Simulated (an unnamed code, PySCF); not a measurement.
Timings for C3HNO: PBE, CCSD(T) and more

C3HNO has 6 atoms, and is taken here with a charge of +1 and with spin multiplicity 2. A run at the CCSD(T)/def2-TZVPP level (169 basis functions) finished in 80 s in the unnamed code, on 4 threads of an Arm Neoverse V1. Every run below took under five minutes.

Neighbour distances: C–O 1.15 Å, C–N 1.15 Å, C–C 1.32 to 1.41 Å, C–H 1.08 Å. Single points, run with the unnamed code. Settings: unrestricted. Each run used 4 threads of an Arm Neoverse V1.

Method     Basis                       Energy (hartree)  Correlation energy (hartree)  Wall time  Notes
PBE-D4     def2-TZVPP (169 functions)  −244.29619        –                             1.7 s
r²SCAN-D4  def2-TZVPP (169 functions)  −244.43740        –                             3.2 s
B3LYP-D4   def2-TZVPP (169 functions)  −244.57211        –                             2.0 s
PBE0-D4    def2-TZVPP (169 functions)  −244.28364        –                             1.9 s
ωB97M-V    def2-TZVPP (169 functions)  −244.49442        –                             6.0 s
B2PLYP     def2-TZVPP (169 functions)  −244.38584        –                             3.2 s      5 frozen orbitals
MP2        def2-QZVPP (315 functions)  −244.07215        −0.84711                      10 s       5 frozen orbitals
CCSD(T)    def2-TZVPP (169 functions)  −244.07844        −0.86323                      80 s       5 frozen orbitals

No ratio to PBE-D4/def2-TZVPP is drawn for the higher levels, because of different settings or searches for a lower state. ⟨S²⟩ of the unrestricted determinant reaches 1.02, against 0.75 for a pure spin state.

Another geometry was used too. Neighbour distances: C–O 1.15 Å, C–N 1.15 Å, C–C 1.30 to 1.41 Å, C–H 1.08 Å. Single points, run with PySCF 2.14.0. Settings: def2-SVPD (111 functions); unrestricted.

Method  Energy (hartree)  Notes
PBE     −244.01822
r²SCAN  −244.15118
PBE0    −244.00493
B2PLYP  −244.06640        5 frozen orbitals

The CCSD(T)/def2-TZVPP run was launched with:
    dft run in.yaml --threads 4 --pin off --events-out ev --progress --plain --max-ram 10444MiB

Times are wall-clock times, each measured once on a shared host, where other jobs can slow it. The times of the unnamed code are those of a development build of December 2026. Unless noted, its times include a search for a lower state from other starts. The results hold for the settings shown, and need not be converged.
